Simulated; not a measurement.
# What HF and r²SCAN cost for Si3H2F

Si3H2F (SMILES F[Si](=[Si])[SiH2]) has 6 atoms, and is taken here as neutral and with spin multiplicity 2. A run at the r²SCAN-D4/def2-SVP level (78 basis functions) took 6.9 s, on 1 thread of an Arm Neoverse V2. Every run below took under ten seconds.

Neighbour distances: Si–Si 2.22 to 2.24 Å, Si–F 1.69 Å, Si–H 1.48 Å. Single points, computed with an electronic-structure code. Settings: unrestricted. Hardware for each run: 1 thread of an Arm Neoverse V2.
- r²SCAN-D4 (def2-SVP, 78 functions; no search from other starts): 6.9 s; energy −968.95003 hartree
- HF (STO-3G, 34 functions): 1.6 s; energy −955.83920 hartree

No cost ratio is given, since the runs differ in settings. ⟨S²⟩ of the unrestricted determinant reaches 1.39, against 0.75 for a pure spin state.

The r²SCAN-D4/def2-SVP run was launched with `dft run input.yaml --threads 1 --pin off --max-ram 2610MiB --events-out events.jsonl --progress --plain --runs-dir runs`.

Times are wall-clock times, each measured once on a host shared with other jobs, which makes it rough. The program was a development build of December 2026, and later builds may differ in speed. Unless noted, its times include a search for a lower state from other starts. The results hold for the settings shown, and need not be converged.
